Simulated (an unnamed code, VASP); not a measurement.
# ZnSiP2 at 7 levels of theory: results, times and hardware

The system is a crystal of composition ZnSiP2. A run at the G₀W₀@PBE level (8 atoms, 4×4×4 k mesh) took 29 s in the unnamed code, on one NVIDIA H100 GPU and 2 threads of an AMD EPYC 7R13 (Zen 3).

Cell: 8 atoms, space group I-42d, edges of 6.465 Å, angles of 130.9°, 130.9° and 72°, 18.88 Å³ per atom. Single points, run with the unnamed code. Settings: no spin polarisation.

| Method | Basis | k mesh | Gap (eV) | Pressure (GPa) | Largest force (eV/Å) | Wall time | Hardware | Notes |
| --- | --- | --- | --- | --- | --- | --- | --- | --- |
| PBE | PAW, 420 eV | 4×4×4 | 1.31 | 2.2 | 0.049 | 7.4 s | 1 thread, Arm Neoverse V1 | also forces and stress |
| r²SCAN | PAW, 500 eV | 5×5×5 | 1.56 | 0.2 | 0.038 | 11 s | 4 threads, Intel Xeon 6975P-C (Granite Rapids) | also forces, stress, bands on a path and fields on a grid |
| HSE06 | PAW, 420 eV | 6×6×6 | 1.99 | 1.0 | 0.148 | 2.3 min | 1 × NVIDIA H100 + 2 threads, AMD EPYC 7R13 (Zen 3) | also forces, stress and bands on a path |
| PBE0 | PAW, 420 eV | 6×6×6 | 2.65 | 0.8 | 0.146 | 2.2 min | 1 × NVIDIA H100 + 2 threads, AMD EPYC 7R13 (Zen 3) | also forces, stress and bands on a path |
| G₀W₀@HSE06 | PAW, 420 eV | 4×4×4 | 2.13 | – | – | 54 s | 1 × NVIDIA H100 + 2 threads, AMD EPYC 7R13 (Zen 3) | 342 empty bands; screening to 100 eV; contour deformation |
| G₀W₀@PBE | PAW, 420 eV | 4×4×4 | 1.91 | – | – | 29 s | 1 × NVIDIA H100 + 2 threads, AMD EPYC 7R13 (Zen 3) | 760 empty bands; screening to 170 eV; contour deformation |

No ratio to PBE is drawn for the higher levels, since the runs differ in hardware and settings. The 2.13 eV of G₀W₀@HSE06 is a quasiparticle gap; its starting point has 1.99 eV.

The starting cell is the same as above. Relaxations of cell and atoms, computed with the unnamed code. Settings: an 8×8×8 k mesh; no spin polarisation.

| Method | Basis | Relaxed volume (Å³/atom) | Gap (eV) | Wall time | Hardware | Notes |
| --- | --- | --- | --- | --- | --- | --- |
| PBE | PAW (an earlier set), 420 eV | 19.34 | 1.36 | 25 s | 4 threads, Intel Xeon 6975P-C (Granite Rapids) | also fields on a grid |
| r²SCAN | PAW (an earlier set), 500 eV | 18.92 | 1.56 | 65 s | 4 threads, Intel Xeon Platinum 8259CL (Cascade Lake) |  |

No ratio is drawn from the two times, since the runs differ in hardware and settings.

Another cell: 8 atoms, space group I-42d, edges of 6.452 Å, angles of 130.9°, 130.9° and 71.9°, 18.74 Å³ per atom. Single points with forces, stress and fields on a grid, run with VASP 6.6.1. Settings: plane waves to 520 eV with PAW (P, Si, Zn); no spin polarisation. Each run used 1 MPI rank on an Intel Xeon Platinum 8488C (Sapphire Rapids).

| Method | k mesh | Gap (eV) | Pressure (GPa) | Largest force (eV/Å) | Notes |
| --- | --- | --- | --- | --- | --- |
| PBEsol | 8×8×8 | 1.16 | 0.0 | 0.001 |  |
| r²SCAN | 8×8×8 | 1.53 | 0.6 | 0.156 |  |
| HSE06 | 4×4×4 | 1.97 | 1.3 | 0.347 | PRECFOCK = Fast |

From PBEsol to r²SCAN the gap goes from 1.16 to 1.53 eV. HSE06 includes a first step with PBE.

Each step of the HSE06 (VASP) run was launched with `mpirun -np 1 vasp_std > vasp.out`.

Times are wall-clock times, each measured once on a host shared with other jobs, which makes it rough. Other jobs may have used the GPU too. The unnamed code was a development build of December 2026, and later builds may differ in speed. Gaps are read on the k mesh, which can miss the band edges. The results hold for the settings shown, and need not be converged.
